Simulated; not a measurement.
# Timings for GeH4OCl: PBE, CCSD(T) and more

GeH4OCl has 7 atoms, and is taken here with a charge of +1 and with spin multiplicity 1. A run at the CCSD(T)/def2-TZVPP level (177 basis functions) finished in 58 s, on 2 threads of an Arm Neoverse V1. Every run below took under a minute.

Neighbour distances: Ge–Cl 2.12 Å, Ge–O 2.08 Å, O–H 0.97 Å, H–H 0.75 Å. No bond of normal length joins GeH2OCl and H2, which come within 2.64 Å. Single points, computed with an electronic-structure code. Settings: def2-TZVPP (177 functions). Hardware for each run: 2 threads of an Arm Neoverse V1.
- PBE-D4: 1.9 s; energy −2614.06150 hartree
- r²SCAN-D4: 4.1 s; energy −2614.56014 hartree
- B3LYP-D4: 3.2 s; energy −2614.71819 hartree
- PBE0-D4: 3.0 s; energy −2614.14642 hartree, HOMO–LUMO gap 6.26 eV
- ωB97M-V: 9.0 s; energy −2614.47255 hartree
- CCSD(T) (15 frozen orbitals): 58 s; energy −2612.62225 hartree, correlation energy −0.73783 hartree

On like hardware and at like settings, r²SCAN-D4 took about 2.1 times as long as PBE-D4, ωB97M-V about 4.7 times and CCSD(T) about 30 times.

The CCSD(T) run was launched with `dft run in.yaml --threads 2 --pin off --events-out ev --progress --plain --max-ram 4352MiB`.

Times are wall-clock times, each measured once on a shared host, where other jobs can slow it. The program was a development build of December 2026, and later builds may differ in speed. Unless noted, its times include a search for a lower state from other starts. Results belong to these settings; their convergence is not shown here.
